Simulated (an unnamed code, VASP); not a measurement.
# BaAg2GeSe4: results and run times by method

The system is a crystal of composition BaAg2GeSe4.

Cell: 8 atoms, space group I222, edges of 6.590 Å, angles of 115.4°, 111.7° and 101.6°, 27.13 Å³ per atom. Single points with forces, stress and bands on a path, computed with the unnamed code. Settings: a 6×6×6 k mesh; no spin polarisation. Hardware for each run: 2 threads of an Arm Neoverse V1.
- PBE (plane waves to 420 eV with PAW): 48 s; gap 0.20 eV, pressure 1.3 GPa, largest force 0.272 eV/Å
- r²SCAN (plane waves to 500 eV with PAW): 1.7 min; gap 0.51 eV, pressure 0.0 GPa, largest force 0.004 eV/Å

No cost ratio is given, since the runs differ in settings.

Another cell: 8 atoms, space group I222, edges of 6.632 Å, angles of 115.2°, 111.2° and 102.2°, 27.70 Å³ per atom. Single point with forces and stress, computed with VASP 6.6.1. Settings: plane waves to 410 eV with PAW (Ag, Ba_sv, Ge_d, Se); a 2×2×2 k mesh; no spin polarisation; HSE06 with 1 MPI rank on an Intel Xeon Platinum 8488C (Sapphire Rapids). Result: gap 0.32 eV, pressure −2.3 GPa, largest force 1.303 eV/Å.

The forces show that the atoms are well away from equilibrium.

Each step of the HSE06 run was launched with `mpirun -np 1 vasp_std > vasp.out`.

Times are wall-clock times, each measured once on a shared host, where other jobs can slow it. The times of the unnamed code are those of a development build of December 2026. Gaps are read on the k mesh, which can miss the band edges. Results belong to these settings; their convergence is not shown here.
